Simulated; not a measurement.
# What HF and r²SCAN cost for CH7BeGaS

CH7BeGaS has 11 atoms, and is taken here as neutral and with spin multiplicity 1. A run at the r²SCAN-D4/def2-SVP level (108 basis functions) needed 1.7 s, on 2 threads of an Intel Xeon 6975P-C (Granite Rapids). Every run below took under ten seconds.

Neighbour distances include: Ga–S 2.36 Å, Be–Ga 2.54 Å, C–S 1.83 Å, Be–S 2.35 Å. Single points, computed with an electronic-structure code. Each run used 2 threads of an Intel Xeon 6975P-C (Granite Rapids).
- r²SCAN-D4 (def2-SVP, 108 functions; no search from other starts): 1.7 s; energy −2379.58712 hartree
- HF (STO-3G, 44 functions): 0.35 s; energy −2349.95483 hartree

No cost ratio is given, since the runs differ in settings.

The r²SCAN-D4/def2-SVP run was launched with `dft run input.yaml --threads 2 --pin off --max-ram 4350MiB --events-out events.jsonl --progress --plain --runs-dir runs`.

Times are wall-clock times, each measured once on a host shared with other jobs, which makes it rough. The program was a development build of December 2026, and later builds may differ in speed. Unless noted, its times include a search for a lower state from other starts. The results hold for the settings shown, and need not be converged.
